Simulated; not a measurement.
# Timings for Cu2H3: PBE, CCSD(T) and more

Cu2H3 has 5 atoms, and is taken here with a charge of −1 and with spin multiplicity 1. A run at the CCSD(T)/def2-TZVPD level (123 basis functions) finished in 2.8 s, on 4 threads of an Arm Neoverse V2, building on an earlier run. Every run below took under ten seconds.

Neighbour distances: Cu–Cu 2.36 Å, Cu–H 1.51 to 1.65 Å. Single points, run with an electronic-structure code. Settings: def2-TZVPD (123 functions). Hardware for each run: 4 threads of an Arm Neoverse V2.

| Method | Energy (hartree) | Correlation energy (hartree) | HOMO–LUMO gap (eV) | Wall time | Notes |
| --- | --- | --- | --- | --- | --- |
| PBE-D4 | −3282.42192 | – | 2.88 | 0.80 s | no search from other starts; started from an earlier run |
| r²SCAN-D4 | −3282.88059 | – | 3.21 | 1.8 s | no search from other starts; started from an earlier run |
| PBE0-D4 | −3282.40197 | – | 4.65 | 1.0 s |  |
| CCSD(T) | −3280.47520 | −0.89019 | – | 2.8 s | 18 frozen orbitals; no search from other starts; started from an earlier run |

No ratio to PBE-D4 is drawn for r²SCAN-D4, PBE0-D4 or CCSD(T), because of different settings or a start from an earlier run.

The CCSD(T) run was launched with `dft run in.yaml --threads 4 --pin off --events-out ev --progress --plain --max-ram 3916MiB`.

Each time is the wall time of a single run on a shared host, where other jobs can slow it. The program was a development build of December 2026, and later builds may differ in speed. Unless noted, its times include a search for a lower state from other starts. Results belong to these settings; their convergence is not shown here.
